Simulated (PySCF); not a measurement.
The cost of calculations on C6H8S2

C6H8S2 (SMILES SCCc1cccs1) has 16 atoms, and is taken here as neutral and with spin multiplicity 1. An NMR calculation at the PBE0/pcSseg-1 level (190 basis functions) took 36 s in PySCF, on 1 thread of an Arm Neoverse V2. Every run below took under five minutes.

Neighbour distances: C–S 1.72 to 1.83 Å, C–C 1.36 to 1.53 Å, S–H 1.33 Å, C–H 1.07 to 1.09 Å. NMR calculations with field gradients, computed with PySCF 2.14.0 (with in-house routines). Settings: density fitting. Each one ran with 1 thread of an Arm Neoverse V2.

Method  Basis                         Mean C shielding (ppm)  Mean H shielding (ppm)  HOMO–LUMO gap (eV)  Wall time  Notes
BP86    ANO-RCC-VDZP (160 functions)  87.1                    27.27                   4.20                85 s       also a triplet excitation
PBE0    pcSseg-1 (190 functions)      82.7                    27.40                   6.16                36 s       also fields on a grid

No ratio is drawn from the two times, since the runs differ in settings.

Each time is the wall time of a single run on a shared host, where other jobs can slow it. The results hold for the settings shown, and need not be converged.
